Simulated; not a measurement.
# What r²SCAN and CCSD(T) cost for C2H11PSi3

C2H11PSi3 (SMILES P[SiH]1C[SiH2][SiH2]C1) has 17 atoms, and is taken here as neutral and with spin multiplicity 1. A run at the CCSD(T)/def2-SVP level (155 basis functions) finished in 24 s, on 4 threads of an Arm Neoverse V1. Every run below took under a minute.

Neighbour distances include: Si–P 2.27 Å, Si–Si 2.36 Å, Si–C 1.89 to 1.90 Å, P–H 1.43 Å. Single points, run with an electronic-structure code. Hardware for each run: 4 threads of an Arm Neoverse V1.
- MP2 (def2-TZVPP, 384 functions; 22 frozen orbitals): 13 s; energy −1290.65205 hartree, correlation energy −0.87727 hartree
- CCSD(T) (def2-SVP, 155 functions; 22 frozen orbitals): 24 s; energy −1290.08489 hartree, correlation energy −0.82204 hartree

No cost ratio is given, since the runs differ in settings.

Another geometry was used too. Neighbour distances include: Si–P 2.25 Å, Si–Si 2.31 Å, Si–C 1.91 Å, P–H 1.38 Å. Single point, run with an electronic-structure code. Settings: def2-SVP (155 functions); no search from other starts. r²SCAN-D4 took 2.5 s on 4 threads of an Arm Neoverse V1. Result: energy −1292.09665 hartree.

The CCSD(T)/def2-SVP run was launched with `dft run input.yaml --threads 4 --pin off --max-ram 7830MiB --events-out events.jsonl --progress --plain --runs-dir runs`.

Each time is the wall time of a single run on a shared host, where other jobs can slow it. The program was a development build of December 2026, and later builds may differ in speed. Unless noted, its times include a search for a lower state from other starts. The results hold for the settings shown, and need not be converged.
